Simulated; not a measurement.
# C4H6BCl: results and run times by method

C4H6BCl (SMILES C=C1BCC1Cl) has 12 atoms, and is taken here as neutral and with spin multiplicity 1. A run at the CCSD(T)/def2-TZVPP level (281 basis functions) took 3.5 min, on 4 threads of an Arm Neoverse V2.

Neighbour distances include: C–Cl 1.79 Å, C–C 1.33 to 1.54 Å, B–C 1.55 to 1.58 Å, C–H 1.08 to 1.10 Å. Single points, run with an electronic-structure code. Hardware for each run: 4 threads of an Arm Neoverse V2.

| Method | Basis | Energy (hartree) | Correlation energy (hartree) | HOMO–LUMO gap (eV) | Dipole (D) | Wall time | Notes |
| --- | --- | --- | --- | --- | --- | --- | --- |
| PBE-D4 | def2-TZVPP (281 functions) | −640.67125 | – | 3.44 | 1.40 | 2.7 s | also forces |
| r²SCAN-D4 | def2-TZVPP (281 functions) | −640.96046 | – | 3.94 | 1.57 | 5.5 s | also forces |
| PBE0-D4 | def2-TZVPP (281 functions) | −640.73349 | – | 5.69 | – | 3.2 s |  |
| ωB97M-V | def2-TZVPP (281 functions) | −640.99470 | – | 9.92 | 1.56 | 11 s | also forces |
| ωB97X-V | def2-TZVPP (281 functions) | −640.98619 | – | 10.19 | – | 7.5 s |  |
| B2PLYP | def2-TZVPP (281 functions) | −640.80049 | – | – | – | 7.0 s | 10 frozen orbitals |
| MP2 | def2-QZVPP (535 functions) | −640.18491 | −0.99960 | – | – | 28 s | 10 frozen orbitals |
| CCSD(T) | def2-TZVPP (281 functions) | −640.19551 | −1.03068 | – | – | 3.5 min | 10 frozen orbitals |

At the same numerical settings on the same kind of machine, r²SCAN-D4/def2-TZVPP took about 2.1 times as long as PBE-D4/def2-TZVPP, and ωB97M-V/def2-TZVPP about 4.1 times. No ratio to PBE-D4/def2-TZVPP is drawn for the other higher levels, since the runs differ in settings.

The CCSD(T)/def2-TZVPP run was launched with `dft run in.yaml --threads 4 --pin off --events-out ev --progress --plain --max-ram 10444MiB`.

Each time is the wall time of a single run on a shared host, where other jobs can slow it. The times of the program are those of a development build of December 2026. Unless noted, its times include a search for a lower state from other starts. Results belong to these settings; their convergence is not shown here.
